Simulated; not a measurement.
# The cost of calculations on In31O49

The system is a supercell of composition In31O49 with a charge of +3 per cell. A run at the HSE06 level (80 atoms, 1×1×1 shifted k mesh) took 2.1 min, on one NVIDIA GB300 GPU and 8 threads of an Arm Neoverse V2. Every run below took under five minutes.

Cell: 80 atoms, edges of 10.161 Å, angles of 90°, 13.12 Å³ per atom. Single point with forces, populations and analysis of states, run with an electronic-structure code. Settings: plane waves to 420 eV with PAW; a 1×1×1 shifted k mesh; spin-polarised; symmetry off. HSE06 took 2.1 min on one NVIDIA GB300 GPU and 8 threads of an Arm Neoverse V2. Result: gap 0.59 eV, largest force 1.300 eV/Å, net moment 2.00 μB.

At one k point in this cell, the results of HSE06 may be off. The forces show that the atoms are well away from equilibrium.

Starting cell: 80 atoms, edges of 10.161 Å, angles of 90°, 13.12 Å³ per atom. Its atoms' positions may differ from those above. Relaxation of the atoms, computed with an electronic-structure code. Further output: populations. Settings: plane waves to 420 eV with PAW; a 1×1×1 shifted k mesh; no spin polarisation; symmetry off. PBEsol took 20 s on one NVIDIA GB300 GPU and 8 threads of an Arm Neoverse V2. Result: gap 0.01 eV.

The HSE06 run was launched with `dft run in.yaml --threads 8 --pin off --max-ram 118750MiB --runs-dir r --events-out ev --progress --plain --backend cuda --devices 0,`.

Each time is the wall time of a single run on a host shared with other jobs, which makes it rough. Other jobs may have used the GPU too. The times of the program are those of a development build of December 2026. With spin, its times can include a search for a lower state. Gaps lie between the cell's highest filled and lowest empty level on the k mesh. Some runs may not have reached the lowest state. Results belong to these settings; their convergence is not shown here.
